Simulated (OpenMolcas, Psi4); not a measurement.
The cost of calculations on AlHOCl

AlHOCl has 4 atoms, and is taken here with a charge of +1 and with spin multiplicity 1. A run at the PBEh-3c/def2-mSVP level (53 basis functions) took 6.3 s in Psi4, on 1 thread of an AMD EPYC 7B13 (Zen 3).

Neighbour distances: Al–Cl 2.08 Å, Al–O 1.73 Å, Al–H 1.56 Å. Single point, run with Psi4 1.11. Settings: def2-mSVP (53 functions); density fitting. PBEh-3c took 6.3 s on 1 thread of an AMD EPYC 7B13 (Zen 3). Result: energy −777.00137 hartree, HOMO–LUMO gap 2.41 eV.

Another geometry was used too. Neighbour distances: Al–Cl 2.08 Å, Al–O 1.73 Å, Al–H 1.57 Å. Single point, run with OpenMolcas 26.06. Settings: pc-2 (112 functions); Cholesky decomposition; HF on 1 thread of an Arm Neoverse V2. Result: energy −776.47660 hartree, HOMO–LUMO gap 7.31 eV.

The PBEh-3c/def2-mSVP run was launched with:
    psi4 input.dat output.dat -n 1

Each time is the wall time of a single run on a host shared with other jobs, which makes it rough. The results hold for the settings shown, and need not be converged.
